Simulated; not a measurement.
# What PBE and r²SCAN cost for CoSn3

The system is a crystal of composition CoSn3. A relaxation of cell and atoms at the r²SCAN level (8 atoms, 4×4×4 k mesh) needed 2.6 min, on 1 thread of an Intel Xeon 6975P-C (Granite Rapids). Every run below took under five minutes.

Starting cell: 8 atoms, space group Pm-3n, edges of 5.523 Å, angles of 90°, 21.06 Å³ per atom. Relaxations of cell and atoms, computed with an electronic-structure code. Further output: populations. Settings: a 4×4×4 k mesh; spin-polarised. Hardware for each run: 1 thread of an Intel Xeon 6975P-C (Granite Rapids).

| Method | Basis | Relaxed volume (Å³/atom) | Gap (eV) | Net moment (μB) | Wall time |
| --- | --- | --- | --- | --- | --- |
| PBE | PAW, 420 eV | 22.73 | none | 2.54 | 70 s |
| r²SCAN | PAW, 500 eV | 22.86 | none | 3.60 | 2.6 min |

No cost ratio is given, since the runs differ in settings.

The r²SCAN run was launched with `dft run input.yaml --threads 1 --pin off --max-ram 3072MiB --backend cpu --events-out ev --progress --plain --runs-dir out`.

Each time is the wall time of a single run on a shared host, where other jobs can slow it. The times of the program are those of a development build of December 2026. Some runs may not have reached the lowest state. The results hold for the settings shown, and need not be converged.
